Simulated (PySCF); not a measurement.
# C10H6: results and run times by method

C10H6 (SMILES C#Cc1cccc(C#C)c1) has 16 atoms, and is taken here as neutral and with spin multiplicity 1. An NMR calculation at the PBE0/pcSseg-1 level (200 basis functions) finished in 35 s in PySCF, on 1 thread of an Arm Neoverse V2.

Neighbour distances: C–C 1.20 to 1.42 Å, C–H 1.05 to 1.08 Å. NMR calculations, computed with PySCF 2.14.0 (with in-house routines). Settings: density fitting. Each run used 1 thread of an Arm Neoverse V2.
- CAM-B3LYP (def2-SVP, 170 functions): 26 s; mean C shielding 85.0 ppm, mean H shielding 25.96 ppm, HOMO–LUMO gap 7.85 eV
- PBE0 (pcSseg-1, 200 functions; also field gradients and fields on a grid): 35 s; mean C shielding 70.4 ppm, mean H shielding 25.55 ppm, HOMO–LUMO gap 5.60 eV

No ratio is drawn from the two times, since the runs differ in settings.

Times are wall-clock times, each measured once on a host shared with other jobs, which makes it rough. The results hold for the settings shown, and need not be converged.
